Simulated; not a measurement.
# The cost of calculations on Si2H3SF2

Si2H3SF2 (SMILES F[SiH](F)S[SiH2]) has 8 atoms, and is taken here as neutral and with spin multiplicity 2. A run at the CCSD(T)/def2-TZVPP level (230 basis functions) finished in 19 min, on 4 threads of an Arm Neoverse V1.

Neighbour distances: Si–S 2.10 to 2.15 Å, Si–F 1.58 to 1.59 Å, Si–H 1.47 to 1.49 Å. Single points, run with an electronic-structure code. Settings: unrestricted. Each run used 4 threads of an Arm Neoverse V1.

| Method | Basis | Energy (hartree) | Correlation energy (hartree) | Dipole (D) | Wall time | Notes |
| --- | --- | --- | --- | --- | --- | --- |
| LDA | def2-TZVPP (230 functions) | −1173.96145 | – | – | 1.8 s |  |
| revPBE-D4 | def2-TZVPP (230 functions) | −1178.68600 | – | – | 3.2 s |  |
| B97M-V | def2-TZVPP (230 functions) | −1178.61161 | – | – | 16 s |  |
| r²SCAN-D4 | def2-TZVPP (230 functions) | −1178.77965 | – | 0.78 | 9.5 s | also forces |
| HSE06-D4 | def2-TZVPP (230 functions) | −1178.33775 | – | – | 6.5 s |  |
| PBE0-D4 | def2-TZVPP (230 functions) | −1178.36659 | – | – | 6.0 s |  |
| ωB97X-V | def2-TZVPP (230 functions) | −1178.70955 | – | – | 15 s |  |
| B2PLYP | def2-TZVPP (230 functions) | −1178.46243 | – | – | 8.0 s | 17 frozen orbitals |
| MP2 | def2-QZVPP (414 functions) | −1177.31972 | −0.97212 | – | 26 s | 17 frozen orbitals |
| RPA@PBE | def2-TZVPP (230 functions) | −1177.68069 | −1.44753 | – | 6.5 s | 17 frozen orbitals |
| CCSD(T) | def2-TZVPP (230 functions) | −1177.26943 | −0.96109 | – | 19 min | 17 frozen orbitals |

No ratio to LDA/def2-TZVPP is drawn for the higher levels, because of different settings or searches for a lower state.

The CCSD(T)/def2-TZVPP run was launched with `dft run in.yaml --threads 4 --pin off --events-out ev --progress --plain --max-ram 10444MiB`.

Each time is the wall time of a single run on a host shared with other jobs, which makes it rough. The program was a development build of December 2026, and later builds may differ in speed. Unless noted, its times include a search for a lower state from other starts. The results hold for the settings shown, and need not be converged.
